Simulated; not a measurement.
LiBa6Nb2IrO12Cl2: results and run times by method

The system is a periodic cell of composition LiBa6Nb2IrO12Cl2. A run at the r²SCAN level (24 atoms, 5×5×2 k mesh) finished in 4.0 min, on 2 threads of an Arm Neoverse N1. Every run below took under five minutes.

Cell: 24 atoms, space group C2/m, edges of 6.122, 6.122 and 15.219 Å, angles of 95.2°, 95.2° and 58.6°, 20.19 Å³ per atom. Single points with forces, stress, populations and field gradients, computed with an electronic-structure code. Settings: a 5×5×2 k mesh; no spin polarisation. Each run used 2 threads of an Arm Neoverse N1.

Method  Basis        Gap (eV)  Pressure (GPa)  Largest force (eV/Å)  Wall time  Notes
PBE     PAW, 420 eV  1.75      −2.1            0.428                 2.0 min
r²SCAN  PAW, 500 eV  2.07      −3.9            0.727                 4.0 min    also fields on a grid

No ratio is drawn from the two times, since the runs differ in settings.

The r²SCAN run was launched with:
    dft run input.yaml --threads 2 --pin off --max-ram 5120MiB --backend cpu --events-out ev --progress --plain --runs-dir out

Times are wall-clock times, each measured once on a shared host, where other jobs can slow it. The times of the program are those of a development build of December 2026. Gaps are read on the k mesh, which can miss the band edges. Results belong to these settings; their convergence is not shown here.
